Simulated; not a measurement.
Timings for CBO: PBE, CCSDT(Q) and more

CBO has 3 atoms, and is taken here with a charge of +1 and with spin multiplicity 1. A run at the CCSDT(Q)/cc-pVTZ level (90 basis functions) took 7.0 s, on one NVIDIA H100 GPU and 2 threads of an AMD EPYC 7R13 (Zen 3). Every run below took under a minute.

Neighbour distances: B–O 1.21 Å, B–C 1.54 Å. Single points, computed with an electronic-structure code. Settings: cc-pVTZ (90 functions).

Method    Energy (hartree)  Correlation energy (hartree)  Wall time  Hardware                                            Notes
PBE       −137.48126        –                             3.8 s      1 thread, AMD EPYC 7R13 (Zen 3)                     unrestricted
r²SCAN    −137.56541        –                             9.5 s      1 thread, AMD EPYC 7R13 (Zen 3)                     unrestricted; also forces
HF        −136.94420        –                             4.7 s      1 thread, AMD EPYC 7R13 (Zen 3)                     unrestricted
B3LYP     −137.64699        –                             5.0 s      1 thread, AMD EPYC 7R13 (Zen 3)                     unrestricted
PBE0      −137.46954        –                             4.5 s      1 thread, AMD EPYC 7R13 (Zen 3)                     unrestricted; also forces
r²SCAN0   −137.53639        –                             9.5 s      1 thread, AMD EPYC 7R13 (Zen 3)                     unrestricted
B2PLYP    −137.54142        –                             12 s       1 thread, AMD EPYC 7R13 (Zen 3)                     3 frozen orbitals; unrestricted
RPA@PBE   −137.56930        −0.69666                      7.0 s      1 thread, AMD EPYC 7R13 (Zen 3)                     3 frozen orbitals; unrestricted
CCSD(T)   −137.37398        −0.46151                      9.5 s      1 thread, AMD EPYC 7R13 (Zen 3)                     3 frozen orbitals; also forces
CCSDT(Q)  −137.38021        −0.46774                      7.0 s      1 × NVIDIA H100 + 2 threads, AMD EPYC 7R13 (Zen 3)  3 frozen orbitals

No ratio to PBE is drawn for the higher levels, because of different hardware or settings or searches for a lower state. ⟨S²⟩ of the unrestricted determinant reaches 1.47, against 0.00 for a pure spin state. CCSDT(Q) lies 6.23 millihartree below CCSD(T). The T1 diagnostic reaches 0.052, so coupled cluster is less dependable here than usual.

The CCSDT(Q) run was launched with:
    dft run in.yaml --threads 2 --pin off --events-out ev --progress --plain --max-ram 16896MiB --backend cuda --devices 0, --max-vram 18GiB

Times are wall-clock times, each measured once on a shared host, where other jobs can slow it. Other jobs may have used the GPU too. The times of the program are those of a development build of December 2026. Unless noted, its times include a search for a lower state from other starts. Results belong to these settings; their convergence is not shown here.
